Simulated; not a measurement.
# How long does CCSD(T) take for C2H3GeNa?

C2H3GeNa (SMILES C[C]1=[Ge+][Na-]1) has 7 atoms, and is taken here as neutral and with spin multiplicity 1. A run at the CCSD(T)/def2-TZVP level (160 basis functions) finished in 76 s, on 2 threads of an Arm Neoverse V1.

Neighbour distances include: Na–Ge 2.83 Å, Ge–C 1.75 Å, Na–C 2.47 Å, C–C 1.49 Å. Single points, run with an electronic-structure code. Each one ran with 2 threads of an Arm Neoverse V1.
- PBE0 (def2-TZVPD, 190 functions; also forces): 8.7 s; energy −2316.82395 hartree, HOMO–LUMO gap 3.31 eV, dipole 6.89 D
- CCSD(T) (def2-TZVP, 160 functions; 12 frozen orbitals): 76 s; energy −2315.45760 hartree, correlation energy −0.80342 hartree

No cost ratio is given, since the runs differ in settings.

Another geometry was used too. Neighbour distances include: Na–Ge 2.70 Å, Ge–C 1.75 Å, Na–C 2.47 Å, C–C 1.49 Å. Single point, computed with an electronic-structure code. Settings: def2-SVP (90 functions); no search from other starts. r²SCAN-D4 took 1.9 s on 2 threads of an Arm Neoverse V1. Result: energy −2316.79690 hartree.

The CCSD(T)/def2-TZVP run was launched with `dft run input.yaml --threads 2 --pin off --max-ram 4350MiB --events-out events.jsonl --progress --plain --runs-dir runs`.

Times are wall-clock times, each measured once on a shared host, where other jobs can slow it. The program was a development build of December 2026, and later builds may differ in speed. Unless noted, its times include a search for a lower state from other starts. The results hold for the settings shown, and need not be converged.
